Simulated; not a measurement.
# How long does CCSD(T) take for CH3BeCl?

CH3BeCl has 6 atoms, and is taken here with a charge of +1 and with spin multiplicity 2. A run at the CCSD(T)/def2-TZVPP level (134 basis functions) needed 17 s, on 4 threads of an Arm Neoverse V2, building on an earlier run.

Neighbour distances: Be–Cl 1.81 Å, Be–C 1.67 Å, C–H 1.09 Å. Single points, computed with an electronic-structure code. Settings: unrestricted. Each one ran with 4 threads of an Arm Neoverse V2.

| Method | Basis | Energy (hartree) | Correlation energy (hartree) | Wall time | Notes |
| --- | --- | --- | --- | --- | --- |
| PBE-D4 | def2-TZVP (105 functions) | −514.27605 | – | 1.9 s | no search from other starts; started from an earlier run |
| r²SCAN-D4 | def2-TZVP (105 functions) | −514.48569 | – | 11 s | no search from other starts; started from an earlier run |
| PBE0-D4 | def2-TZVP (105 functions) | −514.31630 | – | 20 s |  |
| CCSD(T) | def2-TZVPP (134 functions) | −513.93291 | −0.45271 | 17 s | 6 frozen orbitals; no search from other starts; started from an earlier run |

No ratio to PBE-D4/def2-TZVP is drawn for r²SCAN-D4/def2-TZVP, PBE0-D4/def2-TZVP or CCSD(T)/def2-TZVPP, because of different settings or a start from an earlier run.

The CCSD(T)/def2-TZVPP run was launched with `dft run in.yaml --threads 4 --pin off --events-out ev --progress --plain --max-ram 3916MiB`.

Times are wall-clock times, each measured once on a host shared with other jobs, which makes it rough. The program was a development build of December 2026, and later builds may differ in speed. Unless noted, its times include a search for a lower state from other starts. Results belong to these settings; their convergence is not shown here.
